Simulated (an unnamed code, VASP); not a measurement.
# How long does r²SCAN take for Ti2AgSb3?

The system is a crystal of composition Ti2AgSb3. A relaxation of cell and atoms at the r²SCAN+rVV10 level (6 atoms, 10×10×10 k mesh) finished in 5.9 min in the unnamed code, on 2 threads of an Arm Neoverse V1.

Starting cell: 6 atoms, space group Immm, edges of 9.013 Å, angles of 161.1°, 146.9° and 38.3°, 21.50 Å³ per atom. Relaxation of cell and atoms, computed with the unnamed code. Settings: plane waves to 500 eV with PAW; a 10×10×10 k mesh; no spin polarisation. r²SCAN+rVV10 took 5.9 min on 2 threads of an Arm Neoverse V1. Result: relaxed volume 22.03 Å³/atom, no gap.

Another cell: 6 atoms, space group Immm, edges of 7.030 Å, angles of 147.8°, 133.6° and 57.7°, 22.21 Å³ per atom. Single point with forces, stress and fields on a grid, run with VASP 6.6.1. Settings: plane waves to 500 eV with PAW (Ag, Sb, Ti_sv); a 6×6×6 k mesh; no spin polarisation; PBEsol. Result: no gap, pressure 0.0 GPa, largest force 0.014 eV/Å.

The r²SCAN+rVV10 run was launched with `dft run input.yaml --threads 2 --pin off --max-ram 2211MiB --backend cpu --events-out ev --progress --plain --runs-dir out`.

Times are wall-clock times, each measured once on a host shared with other jobs, which makes it rough. The unnamed code was a development build of December 2026, and later builds may differ in speed. The results hold for the settings shown, and need not be converged.
